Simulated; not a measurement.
# C4H3Cl2N: results and run times by method

C4H3Cl2N (SMILES CC(Cl)=C(Cl)C#N) has 10 atoms, and is taken here as neutral and with spin multiplicity 1. A run at the CCSD(T)/def2-SVP level (121 basis functions) needed 17 s, on 2 threads of an Intel Xeon at 2.7 GHz. Every run below took under a minute.

Neighbour distances: C–Cl 1.72 to 1.73 Å, C–N 1.16 Å, C–C 1.35 to 1.48 Å, C–H 1.10 Å. Single points, computed with an electronic-structure code. Each one ran with 2 threads of an Intel Xeon at 2.7 GHz.

| Method | Basis | Energy (hartree) | Correlation energy (hartree) | Wall time | Notes |
| --- | --- | --- | --- | --- | --- |
| MP2 | def2-TZVPP (281 functions) | −1127.92962 | −1.20363 | 11 s | 15 frozen orbitals |
| CCSD(T) | def2-SVP (121 functions) | −1127.20768 | −1.03542 | 17 s | 15 frozen orbitals |

No ratio is drawn from the two times, since the runs differ in settings.

Another geometry was used too. Neighbour distances: C–Cl 1.72 to 1.74 Å, C–N 1.15 Å, C–C 1.34 to 1.48 Å, C–H 1.09 Å. Single point, run with an electronic-structure code. Settings: def2-SVP (121 functions); no search from other starts. r²SCAN-D4 took 2.1 s on 2 threads of an Intel Xeon at 2.7 GHz. Result: energy −1128.71803 hartree.

The CCSD(T)/def2-SVP run was launched with `dft run input.yaml --threads 2 --pin off --max-ram 4350MiB --events-out events.jsonl --progress --plain --runs-dir runs`.

Times are wall-clock times, each measured once on a shared host, where other jobs can slow it. The program was a development build of December 2026, and later builds may differ in speed. Unless noted, its times include a search for a lower state from other starts. The results hold for the settings shown, and need not be converged.
